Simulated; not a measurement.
# What r²SCAN and CCSD(T) cost for CH7InN2O

CH7InN2O (SMILES C[NH][In]([NH2])[OH]) has 12 atoms, and is taken here as neutral and with spin multiplicity 1. A run at the CCSD(T)/def2-SVP level (117 basis functions) finished in 24 s, on 2 threads of an AMD EPYC 7R43 (Zen 3). Every run below took under a minute.

Neighbour distances include: In–O 2.00 Å, In–N 2.01 to 2.04 Å, C–N 1.44 Å, O–H 0.96 Å. Single points, computed with an electronic-structure code. Settings: core potential. Each one ran with 2 threads of an AMD EPYC 7R43 (Zen 3).

| Method | Basis | Energy (hartree) | Correlation energy (hartree) | HOMO–LUMO gap (eV) | Dipole (D) | Wall time | Notes |
| --- | --- | --- | --- | --- | --- | --- | --- |
| PBE0 | def2-SVPD (171 functions) | −416.78091 | – | 5.15 | 2.18 | 8.1 s | also forces |
| MP2 | def2-TZVPP (272 functions) | −416.16852 | −1.14533 | – | – | 9.3 s | 8 frozen orbitals |
| CCSD(T) | def2-SVP (117 functions) | −415.56914 | −0.83667 | – | – | 24 s | 8 frozen orbitals |

No ratio to PBE0/def2-SVPD is drawn for MP2/def2-TZVPP or CCSD(T)/def2-SVP, since the runs differ in settings.

Another geometry was used too. Neighbour distances include: In–O 1.96 Å, In–N 2.08 to 2.09 Å, C–N 1.45 Å, O–H 0.96 Å. Single point, run with an electronic-structure code. Settings: def2-SVP (117 functions); no search from other starts; core potential. r²SCAN-D4 took 2.7 s on 2 threads of an AMD EPYC 7R43 (Zen 3). Result: energy −416.94484 hartree, HOMO–LUMO gap 3.80 eV.

The CCSD(T)/def2-SVP run was launched with `dft run input.yaml --threads 2 --pin off --max-ram 5220MiB --events-out events.jsonl --progress --plain --runs-dir runs`.

Each time is the wall time of a single run on a shared host, where other jobs can slow it. The times of the program are those of a development build of December 2026. Unless noted, its times include a search for a lower state from other starts. Results belong to these settings; their convergence is not shown here.
